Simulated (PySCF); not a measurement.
# How long does PBE0 take for C5H12NS?

C5H12NS (SMILES CC(C)CC(N)[S-]) has 19 atoms, and is taken here with a charge of −1 and with spin multiplicity 1. An NMR calculation at the PBE0/pcSseg-1 level (186 basis functions) took 23 s in PySCF, on 1 thread of an Arm Neoverse V2. Every run below took under a minute.

Neighbour distances include: C–S 1.83 Å, C–N 1.47 Å, C–C 1.52 to 1.53 Å, N–H 1.02 Å. NMR calculation, computed with PySCF 2.14.0 (with in-house routines). Settings: pcSseg-1 (186 functions); density fitting. PBE0 took 23 s on 1 thread of an Arm Neoverse V2. Result: mean C shielding 144.6 ppm, mean H shielding 30.27 ppm, HOMO–LUMO gap 4.76 eV.

The geometry is the same as above. Single point, computed with PySCF 2.14.0 (with in-house routines). Settings: ma-def2-SVP (190 functions); density fitting. ωB97X-D3(BJ) took 13 s on 1 thread of an Arm Neoverse V2. Result: energy −650.60727 hartree, HOMO–LUMO gap 6.94 eV.

Times are wall-clock times, each measured once on a host shared with other jobs, which makes it rough. Results belong to these settings; their convergence is not shown here.
